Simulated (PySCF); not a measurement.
# What PBE and B3LYP cost for C3H4Cl2Si

C3H4Cl2Si (SMILES C=C=C[SiH](Cl)Cl) has 10 atoms, and is taken here as neutral and with spin multiplicity 1. An NMR calculation at the B3LYP/pcSseg-2 level (293 basis functions) took 34 s in PySCF, on 1 thread of an Arm Neoverse V1.

Neighbour distances include: Si–Cl 2.06 Å, Si–C 1.85 Å, C–C 1.31 Å, Si–H 1.48 Å. NMR calculations, computed with PySCF 2.14.0 (with in-house routines). Settings: pcSseg-2 (293 functions); density fitting. Each run used 1 thread of an Arm Neoverse V1.

| Method | Mean C shielding (ppm) | Mean H shielding (ppm) | HOMO–LUMO gap (eV) | Wall time |
| --- | --- | --- | --- | --- |
| LDA | 46.8 | 25.35 | 4.87 | 39 s |
| PBE | 49.6 | 25.86 | 4.91 | 46 s |
| B3LYP | 46.6 | 26.16 | 6.58 | 34 s |
| LC-ωPBE | 51.4 | 26.13 | 11.95 | 59 s |
| PBE0 | 51.9 | 25.96 | 7.01 | 34 s |

With matching settings and hardware, PBE0 took about 0.74 times as long as PBE. A ratio under one can come from fewer iterations or a quieter host.

Times are wall-clock times, each measured once on a shared host, where other jobs can slow it. The results hold for the settings shown, and need not be converged.
